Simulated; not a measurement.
# What HF and r²SCAN cost for C3H7F2In

C3H7F2In (SMILES FCC[CH2][InH][F]) has 13 atoms, and is taken here as neutral and with spin multiplicity 1. A run at the r²SCAN-D4/def2-SVP level (131 basis functions) finished in 3.3 s, on 2 threads of an Arm Neoverse V1.

Neighbour distances include: In–F 1.98 Å, In–C 2.24 Å, C–F 1.40 Å, C–C 1.52 Å. Single points, run with an electronic-structure code. Hardware for each run: 2 threads of an Arm Neoverse V1.

| Method | Basis | Energy (hartree) | HOMO–LUMO gap (eV) | Wall time | Notes |
| --- | --- | --- | --- | --- | --- |
| r²SCAN-D4 | def2-SVP (131 functions) | −508.02804 | 5.31 | 3.3 s | no search from other starts; core potential |
| HF | STO-3G (59 functions) | −5995.25726 | – | 0.64 s |  |

No ratio is drawn from the two times, since the runs differ in settings.

The r²SCAN-D4/def2-SVP run was launched with `dft run input.yaml --threads 2 --pin off --max-ram 6090MiB --events-out events.jsonl --progress --plain --runs-dir runs`.

Each time is the wall time of a single run on a host shared with other jobs, which makes it rough. The times of the program are those of a development build of December 2026. Unless noted, its times include a search for a lower state from other starts. The results hold for the settings shown, and need not be converged.
